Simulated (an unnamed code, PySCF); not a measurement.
The cost of calculations on C2H4AlBrO

C2H4AlBrO (SMILES [Br][Al]1[CH2]O[CH2]1) has 9 atoms, and is taken here as neutral and with spin multiplicity 1. A run at the CCSD(T)/def2-TZVPP level (239 basis functions) took 4.0 min in the unnamed code, on 4 threads of an Arm Neoverse V1.

Neighbour distances: Al–Br 2.25 Å, Al–C 1.96 Å, C–O 1.44 Å, C–H 1.10 Å. Single points, computed with the unnamed code. Each one ran with 4 threads of an Arm Neoverse V1.

Method     Basis                       Energy (hartree)  Correlation energy (hartree)  HOMO–LUMO gap (eV)  Dipole (D)  Wall time  Notes
PBE-D4     def2-TZVPP (239 functions)  −2969.81770       –                             3.96                0.26        3.1 s      also forces
r²SCAN-D4  def2-TZVPP (239 functions)  −2970.39293       –                             4.51                0.35        7.0 s      also forces
PBE0-D4    def2-TZVPP (239 functions)  −2969.93600       –                             6.27                –           3.9 s
ωB97M-V    def2-TZVPP (239 functions)  −2970.29939       –                             10.29               0.57        20 s       also forces
ωB97X-V    def2-TZVPP (239 functions)  −2970.19272       –                             10.59               –           12 s
B2PLYP     def2-TZVPP (239 functions)  −2969.89612       –                             –                   –           7.5 s      17 frozen orbitals
MP2        def2-QZVPP (450 functions)  −2968.68778       −1.27946                      –                   –           35 s       17 frozen orbitals
CCSD(T)    def2-TZVPP (239 functions)  −2968.32623       −0.98107                      –                   –           4.0 min    17 frozen orbitals

With matching settings and hardware, r²SCAN-D4/def2-TZVPP took about 2.3 times as long as PBE-D4/def2-TZVPP, and ωB97M-V/def2-TZVPP about 6.4 times. No ratio to PBE-D4/def2-TZVPP is drawn for the other higher levels, since the runs differ in settings.

Neighbour distances: Al–Br 2.25 Å, Al–C 1.96 Å, C–O 1.44 Å, C–H 1.10 Å. Single points, computed with PySCF 2.14.0. Each run used 1 thread of an Intel Xeon at 2.7 GHz.

Method  Basis                      Energy (hartree)  HOMO–LUMO gap (eV)  Dipole (D)  Notes
BP86    def2-SVP (112 functions)   −2970.23060       3.77                0.33        also forces
HF      def2-SVP (112 functions)   −2966.76365       12.31               1.14        also forces
PBE0    def2-SVP (112 functions)   −2969.35403       6.09                0.56        also forces
B2PLYP  def2-SVPD (160 functions)  −2969.29088       –                   –           17 frozen orbitals

The CCSD(T)/def2-TZVPP run was launched with:
    dft run in.yaml --threads 4 --pin off --events-out ev --progress --plain --max-ram 10444MiB

Times are wall-clock times, each measured once on a shared host, where other jobs can slow it. The times of the unnamed code are those of a development build of December 2026. Unless noted, its times include a search for a lower state from other starts. The results hold for the settings shown, and need not be converged.
